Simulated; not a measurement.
# The cost of calculations on La15GaO24

The system is a supercell of composition La15GaO24. A run at the HSE06 level (40 atoms, 1×1×1 shifted k mesh) took 1.8 min, on 8 threads of an Arm Neoverse V2, building on an earlier run. Every run below took under five minutes.

Cell: 40 atoms, edges of 7.881, 7.881 and 12.376 Å, angles of 90°, 90° and 120°, 16.64 Å³ per atom. Single points with forces, run with an electronic-structure code. Settings: a 1×1×1 shifted k mesh; no spin polarisation. Each one ran with 8 threads of an Arm Neoverse V2.
- PBE (plane waves to 550 eV with PAW (an earlier set)): 9.2 s; gap 3.64 eV, largest force 0.015 eV/Å
- r²SCAN (plane waves to 500 eV with PAW (an earlier set)): 12 s; gap 4.05 eV, largest force 0.353 eV/Å
- HSE06 (plane waves to 420 eV with PAW (an earlier set); started from an earlier run; also populations and analysis of states): 1.8 min; gap 5.16 eV, largest force 0.344 eV/Å

No ratio to PBE is drawn for r²SCAN or HSE06, since the runs differ in settings.

The HSE06 run was launched with `dft run input.yaml --threads 8 --pin off --max-ram 18841MiB --backend cpu --events-out ev --progress --plain --runs-dir out`.

Each time is the wall time of a single run on a shared host, where other jobs can slow it. The times of the program are those of a development build of December 2026. Gaps lie between the cell's highest filled and lowest empty level on the k mesh. The 1×1×1 mesh is coarse, and a denser one would cost more. Results belong to these settings; their convergence is not shown here.
